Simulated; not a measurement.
# Timings for GaBH2F: PBE, CCSD(T) and more

GaBH2F has 5 atoms, and is taken here as neutral and with spin multiplicity 2. A run at the CCSD(T)/def2-TZVPP level (138 basis functions) needed 2.4 min, on 2 threads of an Arm Neoverse V1.

Neighbour distances: Ga–B 2.04 Å, Ga–H 1.57 Å, F–H 0.95 Å. No bond of normal length joins GaBH and HF, which come within 2.07 Å. Single points, computed with an electronic-structure code. Settings: def2-TZVPP (138 functions); unrestricted. Each run used 2 threads of an Arm Neoverse V1.

| Method | Energy (hartree) | Correlation energy (hartree) | Wall time | Notes |
| --- | --- | --- | --- | --- |
| PBE-D4 | −2050.19800 | – | 11 s |  |
| r²SCAN-D4 | −2050.55673 | – | 38 s |  |
| B3LYP-D4 | −2050.68320 | – | 18 s |  |
| PBE0-D4 | −2050.23611 | – | 20 s |  |
| ωB97M-V | −2050.46870 | – | 48 s |  |
| CCSD(T) | −2049.00981 | −0.59123 | 2.4 min | 11 frozen orbitals |

No ratio to PBE-D4 is drawn for the higher levels, because of different settings or searches for a lower state. ⟨S²⟩ of the unrestricted determinant reaches 1.47, against 0.75 for a pure spin state. The T1 diagnostic reaches 0.050, so coupled cluster is less dependable here than usual.

The CCSD(T) run was launched with `dft run in.yaml --threads 2 --pin off --events-out ev --progress --plain --max-ram 4352MiB`.

Times are wall-clock times, each measured once on a host shared with other jobs, which makes it rough. The times of the program are those of a development build of December 2026. Unless noted, its times include a search for a lower state from other starts. Results belong to these settings; their convergence is not shown here.
